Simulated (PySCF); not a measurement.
# Timings for C4H6FO3: OLYP and PBE0

C4H6FO3 (SMILES CC(CF)OC(=O)[O-]) has 14 atoms, and is taken here with a charge of −1 and with spin multiplicity 1. A TDDFT calculation at the PBE0/def2-SVPD level (220 basis functions) needed 31 s in PySCF, on 1 thread of an Arm Neoverse V2. Every run below took under a minute.

Neighbour distances: C–F 1.39 Å, C–O 1.21 to 1.49 Å, C–C 1.53 Å, C–H 1.09 to 1.10 Å. TDDFT calculations with polarisability, run with PySCF 2.14.0 (with in-house routines). Settings: density fitting. Each run used 1 thread of an Arm Neoverse V2.

| Method | Basis | Lowest singlet excitation (eV) | HOMO–LUMO gap (eV) | Wall time | Notes |
| --- | --- | --- | --- | --- | --- |
| OLYP | pcSseg-0 (84 functions) | 6.29 | 6.25 | 5.8 s | 6 singlets; Tamm–Dancoff; continuum solvent, tetrahydrofuran |
| PBE0 | def2-SVPD (220 functions) | 5.43 | 6.18 | 31 s | 6 singlets and 2 triplets; also fields on a grid |

No cost ratio is given, since the runs differ in settings.

Times are wall-clock times, each measured once on a host shared with other jobs, which makes it rough. The results hold for the settings shown, and need not be converged.
